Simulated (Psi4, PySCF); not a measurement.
# CHBrF at 9 levels of theory: results, times and hardware

CHBrF (SMILES F[CH]Br) has 4 atoms, and is taken here as neutral and with spin multiplicity 2. A run at the MP3/aug-cc-pVDZ level (91 basis functions) took 18 s in Psi4, on 1 thread of an Intel Xeon 6975P-C (Granite Rapids).

Neighbour distances: C–Br 1.86 Å, C–F 1.32 Å, C–H 1.09 Å. Single points, computed with Psi4 1.11. Settings: unrestricted.

| Method | Basis | Energy (hartree) | Correlation energy (hartree) | Dipole (D) | Wall time | Hardware | Notes |
| --- | --- | --- | --- | --- | --- | --- | --- |
| BP86 | pcseg-2 (117 functions) | −2713.01870 | – | 1.03 | 32 s | 1 thread, Intel Xeon Platinum 8581C (Emerald Rapids) | also forces |
| PBE | 6-31G** (65 functions) | −2711.78799 | – | 1.02 | 11 s | 1 thread, Intel Xeon Platinum 8581C (Emerald Rapids) | also forces |
| HF | 3-21G (42 functions) | −2697.11263 | – | 1.61 | 1.3 s | 1 thread, Intel Xeon Platinum 8581C (Emerald Rapids) |  |
| B3LYP | 6-31G* (67 functions) | −2712.35115 | – | 1.11 | 25 s | 1 thread, AMD EPYC 7R43 (Zen 3) | Cartesian functions; also forces |
| DSD-PBEP86 | aug-cc-pVDZ (91 functions) | −2711.47518 | – | – | 15 s | 1 thread, Intel Xeon 6975P-C (Granite Rapids) | 11 frozen orbitals; density fitting for correlation |
| MP2 | def2-TZVP (116 functions) | −2710.96167 | −0.65897 | – | 26 s | 1 thread, AMD EPYC 7R43 (Zen 3) | 11 frozen orbitals |
| MP3 | aug-cc-pVDZ (91 functions) | −2710.70690 | −0.47578 | – | 18 s | 1 thread, Intel Xeon 6975P-C (Granite Rapids) | 11 frozen orbitals |

No ratio to PBE/6-31G** is drawn for the higher levels, since the runs differ in hardware and settings.

The geometry is the same as above. Single points, computed with PySCF 2.14.0. Settings: unrestricted.

| Method | Basis | Energy (hartree) | Correlation energy (hartree) | Dipole (D) | Notes |
| --- | --- | --- | --- | --- | --- |
| TPSSh | def2-TZVPPD (151 functions) | −2712.60986 | – | 1.07 |  |
| CCSD(T) | cc-pVDZ-DK (60 functions) | −2742.73764 | −0.47354 | – | sfX2C |

No cost ratio is given, since the runs differ in hardware and settings.

The MP3/aug-cc-pVDZ run was launched with `psi4 calc.in calc.out -n 1`.

Each time is the wall time of a single run on a host shared with other jobs, which makes it rough. Results belong to these settings; their convergence is not shown here.
